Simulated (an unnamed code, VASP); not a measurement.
# How long does HSE06 take for Li4Mg4O4F4?

The system is an interface cell of composition Li4Mg4O4F4. A run at the HSE06 level (16 atoms, 6×6×2 k mesh) took 60 s in the unnamed code, on 4 threads of an Intel Xeon Platinum 8375C (Ice Lake).

Cell: 16 atoms, edges of 3.008, 3.008 and 16.396 Å, angles of 90°. Single points with fields on a grid, run with the unnamed code. Settings: no spin polarisation. Each run used 4 threads of an Intel Xeon Platinum 8375C (Ice Lake).

| Method | Basis | k mesh | Gap (eV) | Largest force (eV/Å) | Wall time | Notes |
| --- | --- | --- | --- | --- | --- | --- |
| r²SCAN | PAW (an earlier set), 500 eV | 8×8×2 | 5.70 | 0.070 | 13 s | also forces |
| HSE06 | PAW (an earlier set), 420 eV | 6×6×2 | 6.58 | – | 60 s |  |

No ratio is drawn from the two times, since the runs differ in settings.

The cell is the same as above. Single points with forces and stress, computed with VASP 6.6.1. Settings: an 8×8×2 k mesh; no spin polarisation.

| Method | Basis | Gap (eV) | Largest force (eV/Å) | Notes |
| --- | --- | --- | --- | --- |
| PBE | PAW (F, Li_sv, Mg, O), 650 eV | 4.83 | 0.035 | also fields on a grid |
| r²SCAN | PAW (F, Li_sv, Mg, O), 720 eV | 5.70 | 0.099 |  |

The HSE06 run was launched with `dft run input.yaml --threads 4 --pin off --max-ram 11264MiB --backend cpu --events-out ev --progress --plain --runs-dir out`.

Times are wall-clock times, each measured once on a host shared with other jobs, which makes it rough. The unnamed code was a development build of December 2026, and later builds may differ in speed. Gaps lie between the cell's highest filled and lowest empty level on the k mesh. Results belong to these settings; their convergence is not shown here.
